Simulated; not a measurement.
# The cost of calculations on GeSi2H6F2

GeSi2H6F2 (SMILES F[SiH](F)[GeH2][SiH3]) has 11 atoms, and is taken here as neutral and with spin multiplicity 1. A run at the CCSD(T)/def2-SVP level (126 basis functions) finished in 32 s, on 2 threads of an Intel Xeon Platinum 8259CL (Cascade Lake). Every run below took under a minute.

Neighbour distances: Ge–Si 2.37 to 2.38 Å, Si–F 1.62 Å, Ge–H 1.54 Å, Si–H 1.49 Å. Single points, computed with an electronic-structure code. Each one ran with 2 threads of an Intel Xeon Platinum 8259CL (Cascade Lake).

| Method | Basis | Energy (hartree) | Correlation energy (hartree) | HOMO–LUMO gap (eV) | Dipole (D) | Wall time | Notes |
| --- | --- | --- | --- | --- | --- | --- | --- |
| PBE0 | def2-SVPD (180 functions) | −2858.12058 | – | 7.62 | 1.90 | 14 s | also forces |
| MP2 | def2-TZVPP (278 functions) | −2856.86127 | −1.00682 | – | – | 18 s | 21 frozen orbitals |
| CCSD(T) | def2-SVP (126 functions) | −2855.97741 | −0.86255 | – | – | 32 s | 21 frozen orbitals |

No ratio to PBE0/def2-SVPD is drawn for MP2/def2-TZVPP or CCSD(T)/def2-SVP, since the runs differ in settings.

Another geometry was used too. Neighbour distances: Ge–Si 2.32 to 2.35 Å, Si–F 1.60 Å, Ge–H 1.51 Å, Si–H 1.45 to 1.46 Å. Single point, computed with an electronic-structure code. Settings: def2-SVP (126 functions); no search from other starts. r²SCAN-D4 took 2.9 s on 2 threads of an Intel Xeon Platinum 8259CL (Cascade Lake). Result: energy −2858.64826 hartree, HOMO–LUMO gap 6.29 eV.

The CCSD(T)/def2-SVP run was launched with `dft run input.yaml --threads 2 --pin off --max-ram 6090MiB --events-out events.jsonl --progress --plain --runs-dir runs`.

Times are wall-clock times, each measured once on a shared host, where other jobs can slow it. The times of the program are those of a development build of December 2026. Unless noted, its times include a search for a lower state from other starts. Results belong to these settings; their convergence is not shown here.
